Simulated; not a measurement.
# The cost of calculations on MnC63

The system is a supercell of composition MnC63 with a charge of +1 per cell. A run at the HSE06 level (64 atoms, 1×1×1 shifted k mesh) took 1.8 min, on 7 threads of an Arm Neoverse V2. Every run below took under five minutes.

Cell: 64 atoms, edges of 7.108 Å, angles of 90°, 5.61 Å³ per atom. Single point with forces, populations and analysis of states, computed with an electronic-structure code. Settings: plane waves to 420 eV with PAW; a 1×1×1 shifted k mesh; spin-polarised; symmetry off. HSE06 took 1.8 min on 7 threads of an Arm Neoverse V2. Result: largest force 0.143 eV/Å.

At one k point in this cell, the results of HSE06 may be off.

Starting cell: 64 atoms, edges of 7.108 Å, angles of 90°, 5.61 Å³ per atom. Its atoms' positions may differ from those above. Relaxation of the atoms, computed with an electronic-structure code. Further output: populations. Settings: plane waves to 420 eV with PAW; a 1×1×1 shifted k mesh; spin-polarised; symmetry off. PBEsol took 48 s on 7 threads of an Arm Neoverse V2. Result: gap 1.66 eV, net moment 2.00 μB.

The HSE06 run was launched with `dft run in.yaml --threads 7 --pin off --max-ram 13300MiB --runs-dir r --events-out ev --progress --plain`.

Each time is the wall time of a single run on a host shared with other jobs, which makes it rough. The program was a development build of December 2026, and later builds may differ in speed. With spin, its times can include a search for a lower state. Gaps lie between the cell's highest filled and lowest empty level on the k mesh. The 1×1×1 mesh is coarse, and a denser one would cost more. Results belong to these settings; their convergence is not shown here.
